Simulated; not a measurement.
# What CAM-B3LYP and ωB97X-V cost for CH3BI2

CH3BI2 has 7 atoms, and is taken here with a charge of +1 and with spin multiplicity 2. A run at the ωB97X-V/def2-TZVPD level (219 basis functions) finished in 33 s, on 4 threads of an AMD EPYC 9R14 (Zen 4).

Neighbour distances: B–I 2.12 to 2.13 Å, B–C 1.55 Å, C–H 1.09 to 1.10 Å. Single point with forces, computed with an electronic-structure code. Settings: def2-SVPD (134 functions); restricted open-shell; core potential. CAM-B3LYP took 8.0 s on 4 threads of an AMD EPYC 9R14 (Zen 4). Result: energy −659.78583 hartree.

Another geometry was used too. Neighbour distances: B–I 2.07 to 2.21 Å, B–C 1.61 Å, C–H 0.96 to 1.02 Å. The geometry need not be a minimum. Single point with forces, computed with an electronic-structure code. Settings: def2-TZVPD (219 functions); unrestricted; core potential. ωB97X-V took 33 s on 4 threads of an AMD EPYC 9R14 (Zen 4). Result: energy −659.83371 hartree.

The ωB97X-V/def2-TZVPD run was launched with `dft run in.yaml --threads 4 --pin off --events-out ev --progress --plain --max-ram 10444MiB`.

Times are wall-clock times, each measured once on a host shared with other jobs, which makes it rough. The times of the program are those of a development build of December 2026. Unless noted, its times include a search for a lower state from other starts. Results belong to these settings; their convergence is not shown here.
